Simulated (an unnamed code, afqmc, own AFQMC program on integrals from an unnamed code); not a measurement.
# GeNH at 13 levels of theory: results, times and hardware

GeNH has 3 atoms, and is taken here as neutral and with spin multiplicity 3, which need not be its ground state.

Neighbour distances: Ge–N 1.89 Å, Ge–H 1.60 Å. The geometry need not be a minimum. Single points, computed with the unnamed code.

| Method | Basis | Energy (hartree) | Correlation energy (hartree) | Wall time | Hardware | Notes |
| --- | --- | --- | --- | --- | --- | --- |
| PBE | cc-pVTZ (87 functions) | −2131.87570 | – | 11 s | 1 thread, AMD EPYC 7R13 (Zen 3) | unrestricted |
| r²SCAN | cc-pVTZ (87 functions) | −2132.21470 | – | 25 s | 1 thread, AMD EPYC 7R13 (Zen 3) | unrestricted |
| HF | cc-pVTZ (87 functions) | −2130.35489 | – | 9.0 s | 1 thread, AMD EPYC 7R13 (Zen 3) | unrestricted |
| B3LYP | cc-pVTZ (87 functions) | −2132.30654 | – | 6.5 s | 1 thread, AMD EPYC 7R13 (Zen 3) | unrestricted |
| PBE0 | cc-pVTZ (87 functions) | −2131.92762 | – | 7.0 s | 1 thread, AMD EPYC 7R13 (Zen 3) | unrestricted |
| ωB97M-V | cc-pVTZ (87 functions) | −2132.12170 | – | 23 s | 1 thread, AMD EPYC 7R13 (Zen 3) | unrestricted |
| B2PLYP | cc-pVTZ (87 functions) | −2131.80108 | – | 13 s | 1 thread, AMD EPYC 7R13 (Zen 3) | 15 frozen orbitals; unrestricted |
| RPA@PBE | cc-pVTZ (87 functions) | −2130.75206 | −0.44966 | 22 s | 1 thread, AMD EPYC 7R13 (Zen 3) | 15 frozen orbitals; unrestricted |
| MRCISD+Q(4,4) | cc-pVDZ (46 functions) | −2130.47943 | – | 8.5 s | 1 thread, AMD EPYC 7R13 (Zen 3) | frozen core; restricted open-shell |
| CCSD(T) | cc-pVTZ (87 functions) | −2130.61766 | −0.27123 | 31 s | 1 thread, AMD EPYC 7R13 (Zen 3) | 15 frozen orbitals; restricted open-shell |
| CCSD(T) | def2-QZVPP (176 functions) | −2130.64005 | −0.28625 | 13 s | 1 × NVIDIA H100 + 2 threads, AMD EPYC 7R13 (Zen 3) | 15 frozen orbitals; restricted open-shell |
| CCSDT(Q) | cc-pVDZ (46 functions) | −2130.48099 | −0.22195 | 24 s | 1 thread, AMD EPYC 7R13 (Zen 3) | 15 frozen orbitals; restricted open-shell |
| CCSDTQ | cc-pVDZ (46 functions) | −2130.48102 | −0.22199 | 59 s | 1 × NVIDIA H100 + 2 threads, AMD EPYC 7R13 (Zen 3) | 15 frozen orbitals; restricted open-shell |

No ratio to PBE/cc-pVTZ is drawn for the higher levels, because of different hardware or settings or searches for a lower state. ⟨S²⟩ of the unrestricted determinant reaches 2.24, against 2.00 for a pure spin state.

The geometry is the same as above. Single points, computed with afqmc (an in-house AFQMC program). Settings: unrestricted; 10 correlated electrons; integrals made beforehand.

| Method | Basis | Energy (hartree) | Hardware | Notes |
| --- | --- | --- | --- | --- |
| AFQMC/HF | cc-pVDZ (46 functions) | −2130.47943 | 1 thread, Intel Xeon 6975P-C (Granite Rapids) | phaseless, with the HF trial state; statistical error 1.74 millihartree |
| AFQMC/HF | cc-pVTZ (87 functions) | −2130.61575 | 1 × NVIDIA H100 + 2 threads, AMD EPYC 7R13 (Zen 3) | phaseless, with the HF trial state; statistical error 1.22 millihartree |

The AFQMC/HF/cc-pVTZ run was launched with `afqmc ham --method phaseless --trial hf --walkers 1200 --populations 20 --least-time 40 --time-step 0.005 --steps-per-block 20 --equilibration-blocks 112 --max-blocks 4000 --target-error 0.0009500000000000001 --factor-cut 1e-05 --start spin_pure --seed 5019 --taylor-order 6`.

Each time is the wall time of a single run on a host shared with other jobs, which makes it rough. Other jobs may have used the GPU too. The times of the unnamed code are those of a development build of December 2026. Unless noted, its times include a search for a lower state from other starts. Results belong to these settings; their convergence is not shown here.
